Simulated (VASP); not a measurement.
# What PBE and r²SCAN cost for CoZn3N3

The system is a crystal of composition CoZn3N3. A run at the r²SCAN level (7 atoms, 8×8×8 k mesh) needed 14 min in VASP, with 1 MPI rank on an AMD EPYC (Zen 5).

Cell: 7 atoms, space group Pm-3m, edges of 4.186 Å, angles of 90°, 10.48 Å³ per atom. Single points with populations, run with VASP 6.6.1. Settings: an 8×8×8 k mesh; spin-polarised.
- PBE (plane waves to 600 eV with PAW (Co, N, Zn); also fields on a grid): 4.9 min with 1 MPI rank on an Intel Xeon; no gap, pressure 0.4 GPa, net moment 0.54 μB
- r²SCAN (plane waves to 660 eV with PAW (Co, N, Zn)): 14 min with 1 MPI rank on an AMD EPYC (Zen 5); no gap, pressure −5.1 GPa, net moment 0.19 μB

No cost ratio is given, since the runs differ in hardware and settings. The time of r²SCAN includes a first step with PBE, which took 4.3 min.

Each step of the r²SCAN run was launched with `mpirun -np 1 vasp_std > vasp.out`.

Times are wall-clock times, each measured once on a shared host, where other jobs can slow it. The results hold for the settings shown, and need not be converged.
